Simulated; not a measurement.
# C3H4Ga at 2 levels of theory: results, times and hardware

C3H4Ga (SMILES [CH2][Ga].[CH][CH]) has 8 atoms, and is taken here as neutral and with spin multiplicity 2. A run at the r²SCAN-D4/def2-SVP level (94 basis functions) needed 4.8 s, on 2 threads of an Intel Xeon at 2.5 GHz (Skylake/Cascade Lake). Every run below took under a minute.

Neighbour distances: Ga–C 2.04 Å, C–C 1.20 Å, C–H 1.05 to 1.10 Å. No bond of normal length joins C2H2 and CH2Ga, which come within 3.13 Å. Single points, computed with an electronic-structure code. Settings: unrestricted. Hardware for each run: 2 threads of an Intel Xeon at 2.5 GHz (Skylake/Cascade Lake).

| Method | Basis | Energy (hartree) | Wall time | Notes |
| --- | --- | --- | --- | --- |
| r²SCAN-D4 | def2-SVP (94 functions) | −2040.97264 | 4.8 s | no search from other starts |
| HF | STO-3G (37 functions) | −2015.32540 | 18 s |  |

No cost ratio is given, since the runs differ in settings. ⟨S²⟩ of the unrestricted determinant reaches 1.70, against 0.75 for a pure spin state.

The r²SCAN-D4/def2-SVP run was launched with `dft run input.yaml --threads 2 --pin off --max-ram 4350MiB --events-out events.jsonl --progress --plain --runs-dir runs`.

Times are wall-clock times, each measured once on a shared host, where other jobs can slow it. The times of the program are those of a development build of December 2026. Unless noted, its times include a search for a lower state from other starts. Results belong to these settings; their convergence is not shown here.
